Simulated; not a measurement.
# What PBE and CCSD(T) cost for Sn3O4

Sn3O4 has 7 atoms, and is taken here as neutral and with spin multiplicity 1. A run at the CCSD(T)/def2-SVP level (134 basis functions) finished in 43 s, on 4 threads of an Arm Neoverse V2, building on an earlier run. Every run below took under a minute.

Neighbour distances: Sn–Sn 3.34 Å, Sn–O 1.97 to 2.49 Å, O–O 1.52 Å. Single points, computed with an electronic-structure code. Settings: no search from other starts. Hardware for each run: 4 threads of an Arm Neoverse V2.

| Method | Basis | Energy (hartree) | Correlation energy (hartree) | HOMO–LUMO gap (eV) | Dipole (D) | Wall time | Notes |
| --- | --- | --- | --- | --- | --- | --- | --- |
| BLYP-D4 | def2-TZVP (274 functions) | −943.91546 | – | 2.63 | – | 3.7 s | core potential; started from an earlier run |
| PBE-D4 | def2-TZVP (274 functions) | −943.76341 | – | 2.66 | 2.14 | 4.1 s | core potential; started from an earlier run; also forces |
| r²SCAN-D4 | def2-TZVP (274 functions) | −944.14802 | – | 3.01 | – | 7.0 s | core potential; started from an earlier run |
| HF | STO-3G (101 functions) | −18185.28508 | – | 9.17 | – | 1.8 s |  |
| B3LYP-D4 | def2-TZVP (274 functions) | −944.27173 | – | 4.00 | – | 6.5 s | core potential; started from an earlier run |
| HSE06-D4 | def2-TZVP (274 functions) | −943.72061 | – | 3.63 | – | 7.0 s | core potential; started from an earlier run |
| PBE0-D4 | def2-TZVP (274 functions) | −943.73770 | – | 4.37 | – | 8.0 s | core potential; started from an earlier run |
| MP2 | def2-TZVP (274 functions) | −941.57950 | −1.89124 | – | – | 8.5 s | 16 frozen orbitals; core potential; started from an earlier run |
| CCSD(T) | def2-SVP (134 functions) | −940.36743 | −1.09018 | – | – | 43 s | 16 frozen orbitals; core potential; started from an earlier run |

No ratio to PBE-D4/def2-TZVP is drawn for the higher levels, since the runs differ in settings.

The CCSD(T)/def2-SVP run was launched with `dft run in.yaml --threads 4 --pin off --events-out ev --progress --plain --max-ram 4787MiB`.

Times are wall-clock times, each measured once on a shared host, where other jobs can slow it. The program was a development build of December 2026, and later builds may differ in speed. Results belong to these settings; their convergence is not shown here.
